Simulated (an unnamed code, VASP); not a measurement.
# Timings for RuTeS: r²SCAN

The system is a slab of composition RuTeS. A relaxation of the atoms and part of the cell at the r²SCAN level (3 atoms, 9×9×1 k mesh) took 2.8 min in the unnamed code, on 1 thread of an Intel Xeon Platinum 8488C (Sapphire Rapids).

Starting cell: 3 atoms, edges of 3.692, 3.692 and 22.000 Å, angles of 90°, 90° and 120°. Relaxation of the atoms and part of the cell, computed with the unnamed code. Settings: plane waves to 500 eV with PAW; a 9×9×1 k mesh; no spin polarisation. r²SCAN took 2.8 min on 1 thread of an Intel Xeon Platinum 8488C (Sapphire Rapids). Result: no gap.

Another structure of this composition, at the start: 3 atoms, edges of 3.248, 3.248 and 20.483 Å, angles of 90°, 90° and 120°. Relaxation of the atoms, computed with VASP 6.6.1. Further output: populations. Settings: plane waves to 450 eV with PAW (Ru_pv, S, Te); a 9×9×1 k mesh; spin-polarised; PBE-D3(BJ). Result: no gap.

The r²SCAN run was launched with `dft run input.yaml --threads 1 --pin off --max-ram 3584MiB --backend cpu --events-out ev --progress --plain --runs-dir out`.

Each time is the wall time of a single run on a shared host, where other jobs can slow it. The unnamed code was a development build of December 2026, and later builds may differ in speed. The results hold for the settings shown, and need not be converged.
